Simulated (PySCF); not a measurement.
C3H4N2S: results and run times by method

C3H4N2S (SMILES C=C1NC=NS1) has 10 atoms, and is taken here as neutral and with spin multiplicity 1. An NMR calculation at the PBE0/pcSseg-1 level (129 basis functions) finished in 9.7 s in PySCF, on 1 thread of an Intel Xeon Platinum 8488C (Sapphire Rapids). Every run below took under a minute.

Neighbour distances include: N–S 1.71 Å, C–S 1.77 Å, C–N 1.28 to 1.39 Å, C–C 1.34 Å. NMR calculation, run with PySCF 2.14.0 (with in-house routines). Settings: pcSseg-1 (129 functions); density fitting. PBE0 took 9.7 s on 1 thread of an Intel Xeon Platinum 8488C (Sapphire Rapids). Result: mean C shielding 60.1 ppm, mean H shielding 25.92 ppm, HOMO–LUMO gap 5.56 eV.

The geometry is the same as above. Single point, computed with PySCF 2.14.0 (with in-house routines). Settings: def2-TZVP (216 functions); density fitting. ωB97X-D3(BJ) took 12 s on 1 thread of an Intel Xeon Platinum 8488C (Sapphire Rapids). Result: energy −624.57929 hartree, HOMO–LUMO gap 9.78 eV, dipole 3.49 D.

Each time is the wall time of a single run on a shared host, where other jobs can slow it. The results hold for the settings shown, and need not be converged.
